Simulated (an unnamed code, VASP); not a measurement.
# RbCl at 9 levels of theory: results, times and hardware

The system is a crystal of composition RbCl. A run at the G₀W₀@PBE level (2 atoms, 4×4×4 k mesh) needed 17 s in the unnamed code, on one NVIDIA H100 GPU and 1 thread of an AMD EPYC 7R13 (Zen 3).

Cell: 2 atoms, space group Pm-3m, edges of 3.932 Å, angles of 90°, 30.41 Å³ per atom. Single points, run with the unnamed code. Settings: a 4×4×4 k mesh; no spin polarisation.

| Method | Basis | Gap (eV) | Pressure (GPa) | Correlation energy (eV/atom) | Wall time | Hardware | Notes |
| --- | --- | --- | --- | --- | --- | --- | --- |
| PBE | PAW, 420 eV | 4.98 | 1.0 | – | 0.33 s | 4 threads, Intel Xeon Platinum 8488C (Sapphire Rapids) | also forces and stress |
| PBEsol | PAW, 420 eV | 4.78 | −0.6 | – | 0.56 s | 4 threads, Intel Xeon 6975P-C (Granite Rapids) | also forces and stress |
| r²SCAN | PAW, 500 eV | 5.76 | 0.0 | – | 0.81 s | 4 threads, Arm Neoverse V1 | also forces and stress |
| HSE06 | PAW, 420 eV | 6.32 | 0.6 | – | 6.1 s | 4 threads, Intel Xeon 6975P-C (Granite Rapids) | also forces and stress |
| RPA@PBE | norm-conserving potentials, 789 eV | – | – | −11.810 | 31 s | 1 × NVIDIA H100 + 2 threads, AMD EPYC 7R13 (Zen 3) | response to 175 eV, extrapolated |
| G₀W₀@HSE06 | PAW, 420 eV | 8.18 | – | – | 18 s | 1 × NVIDIA H100 + 2 threads, AMD EPYC 7R13 (Zen 3) | 333 empty bands; screening to 180 eV; contour deformation |
| G₀W₀@PBE | PAW, 420 eV | 7.62 | – | – | 17 s | 1 × NVIDIA H100 + 1 thread, AMD EPYC 7R13 (Zen 3) | 646 empty bands; screening to 260 eV; contour deformation |
| G₀W₀@PBE0 | PAW, 420 eV | 8.39 | – | – | 17 s | 1 × NVIDIA H100 + 2 threads, AMD EPYC 7R13 (Zen 3) | 333 empty bands; screening to 180 eV; contour deformation |

No ratio to PBE is drawn for the higher levels, since the runs differ in hardware or settings. From PBE to HSE06 the gap goes from 4.98 to 6.32 eV. The 8.18 eV of G₀W₀@HSE06 is a quasiparticle gap; its starting point has 6.32 eV.

Starting cell: 2 atoms, space group Pm-3m, edges of 3.936 Å, angles of 90°, 30.49 Å³ per atom. Relaxations of cell and atoms, computed with the unnamed code. Settings: no spin polarisation.

| Method | Basis | k mesh | Relaxed volume (Å³/atom) | Gap (eV) | Wall time | Hardware | Notes |
| --- | --- | --- | --- | --- | --- | --- | --- |
| PBE | PAW, 420 eV | 6×6×6 | 31.96 | 4.77 | 4.2 s | 1 thread, Arm Neoverse V2 | also fields on a grid |
| r²SCAN | PAW, 500 eV | 6×6×6 | 30.45 | 5.75 | 7.3 s | 1 thread, Arm Neoverse V2 |  |
| PBE0-D4 | PAW, 420 eV | 4×4×4 | 30.17 | 7.09 | 39 s | 1 thread, Intel Xeon at 2.6 GHz (Ice Lake) |  |

No ratio to PBE is drawn for r²SCAN or PBE0-D4, since the runs differ in hardware or settings.

Cell: 2 atoms, space group Pm-3m, edges of 3.932 Å, angles of 90°, 30.41 Å³ per atom. Single points, computed with VASP 6.6.1. Settings: plane waves to 520 eV with PAW (Cl, Rb_sv); no spin polarisation.

| Method | k mesh | Gap (eV) | Pressure (GPa) | Hardware |
| --- | --- | --- | --- | --- |
| PBE | 6×6×6 | 4.98 | 1.0 | 1 MPI rank, Intel Xeon Platinum 8488C (Sapphire Rapids) |
| r²SCAN | 4×4×4 | 5.76 | 0.0 | 1 MPI rank, Intel Xeon Platinum 8559C (Emerald Rapids) |
| HSE06 | 4×4×4 | 6.33 | 0.6 | 1 MPI rank, Intel Xeon Platinum 8559C (Emerald Rapids) |

Each step of the HSE06 (VASP) run was launched with `mpirun -np 1 vasp_std > vasp.out`.

Each time is the wall time of a single run on a host shared with other jobs, which makes it rough. Other jobs may have used the GPU too. The times of the unnamed code are those of a development build of December 2026. Gaps are read on the k mesh, which can miss the band edges. Results belong to these settings; their convergence is not shown here.
